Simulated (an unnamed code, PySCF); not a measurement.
The cost of calculations on C6H6OP2

C6H6OP2 (SMILES C=CP=Pc1ccco1) has 15 atoms, and is taken here as neutral and with spin multiplicity 1.

Neighbour distances include: P–P 2.04 Å, C–P 1.79 to 1.81 Å, C–O 1.34 to 1.35 Å, C–C 1.33 to 1.41 Å. Single points, run with the unnamed code. Each one ran with 2 threads of an Intel Xeon at 2.7 GHz.

Method     Basis                     Energy (hartree)  Wall time  Notes
r²SCAN-D4  def2-SVP (164 functions)  −989.45276        4.8 s      no search from other starts
HF         STO-3G (59 functions)     −975.49211        0.87 s

No ratio is drawn from the two times, since the runs differ in settings.

Another geometry was used too. Neighbour distances include: P–P 2.04 Å, C–P 1.78 to 1.80 Å, C–O 1.34 to 1.36 Å, C–C 1.33 to 1.41 Å. NMR calculation with field gradients, computed with PySCF 2.14.0 (with in-house routines). Settings: pcSseg-1 (197 functions); density fitting; PBE0. Result: mean C shielding 43.6 ppm, mean H shielding 24.30 ppm, HOMO–LUMO gap 3.35 eV.

The r²SCAN-D4/def2-SVP run was launched with:
    dft run input.yaml --threads 2 --pin off --max-ram 5220MiB --events-out events.jsonl --progress --plain --runs-dir runs

Each time is the wall time of a single run on a host shared with other jobs, which makes it rough. The unnamed code was a development build of December 2026, and later builds may differ in speed. Unless noted, its times include a search for a lower state from other starts. The results hold for the settings shown, and need not be converged.
